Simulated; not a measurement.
# The cost of calculations on C3H10SSi3

C3H10SSi3 (SMILES [SiH3]S[SiH2]C1C=C[SiH2]1) has 17 atoms, and is taken here as neutral and with spin multiplicity 1. A run at the r²SCAN-D4/def2-SVP level (164 basis functions) took 1.9 s, on 4 threads of an AMD EPYC 7R43 (Zen 3). Every run below took under ten seconds.

Neighbour distances include: Si–S 2.14 to 2.16 Å, Si–C 1.89 to 1.95 Å, C–C 1.34 to 1.50 Å, Si–H 1.45 to 1.46 Å. Single points, computed with an electronic-structure code. Hardware for each run: 4 threads of an AMD EPYC 7R43 (Zen 3).

| Method | Basis | Energy (hartree) | Wall time | Notes |
| --- | --- | --- | --- | --- |
| r²SCAN-D4 | def2-SVP (164 functions) | −1386.34293 | 1.9 s | no search from other starts |
| HF | STO-3G (61 functions) | −1368.03322 | 0.30 s |  |

No cost ratio is given, since the runs differ in settings.

The r²SCAN-D4/def2-SVP run was launched with `dft run input.yaml --threads 4 --pin off --max-ram 7830MiB --events-out events.jsonl --progress --plain --runs-dir runs`.

Each time is the wall time of a single run on a shared host, where other jobs can slow it. The program was a development build of December 2026, and later builds may differ in speed. Unless noted, its times include a search for a lower state from other starts. Results belong to these settings; their convergence is not shown here.
